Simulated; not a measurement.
# What PBE and CCSD cost for GaBHS

GaBHS has 4 atoms, and is taken here as neutral and with spin multiplicity 6, which need not be its ground state. A run at the CCSD/cc-pVDZ level (64 basis functions) needed 71 s, on 1 thread of an Arm Neoverse V1. Every run below took under five minutes.

Neighbour distances: Ga–S 2.25 Å, B–S 1.78 Å, B–H 1.20 Å. Single points, run with an electronic-structure code. Settings: cc-pVDZ (64 functions). Hardware for each run: 1 thread of an Arm Neoverse V1.

| Method | Energy (hartree) | Correlation energy (hartree) | Dipole (D) | Wall time | Notes |
| --- | --- | --- | --- | --- | --- |
| PBE | −2347.66582 | – | – | 16 s | unrestricted |
| r²SCAN | −2348.12294 | – | 1.36 | 45 s | unrestricted; also forces |
| HF | −2345.79160 | – | – | 9.0 s | unrestricted |
| B3LYP | −2348.23110 | – | – | 14 s | unrestricted |
| CAM-B3LYP | −2348.25915 | – | – | 9.5 s | unrestricted |
| r²SCAN0 | −2348.09276 | – | – | 23 s | unrestricted |
| B2PLYP | −2347.57460 | – | – | 19 s | 20 frozen orbitals; unrestricted |
| MP2 | −2345.98568 | −0.20264 | – | 4.8 s | 15 frozen orbitals; unrestricted; no search from other starts; also forces |
| RPA@PBE | −2346.14388 | −0.40424 | – | 23 s | 20 frozen orbitals; unrestricted |
| MRCISD+Q(13,11) | −2346.01370 | – | – | 56 s | frozen core; restricted open-shell |
| CCSD | −2346.03001 | −0.23842 | – | 71 s | 15 frozen orbitals; unrestricted; also forces |

No ratio to PBE is drawn for the higher levels, because of different settings or searches for a lower state. The T1 diagnostic reaches 0.061, so coupled cluster is less dependable here than usual.

The CCSD run was launched with `dft run in.yaml --threads 1 --pin off --events-out ev --progress --plain --max-ram 2393MiB`.

Each time is the wall time of a single run on a host shared with other jobs, which makes it rough. The times of the program are those of a development build of December 2026. Unless noted, its times include a search for a lower state from other starts. Results belong to these settings; their convergence is not shown here.
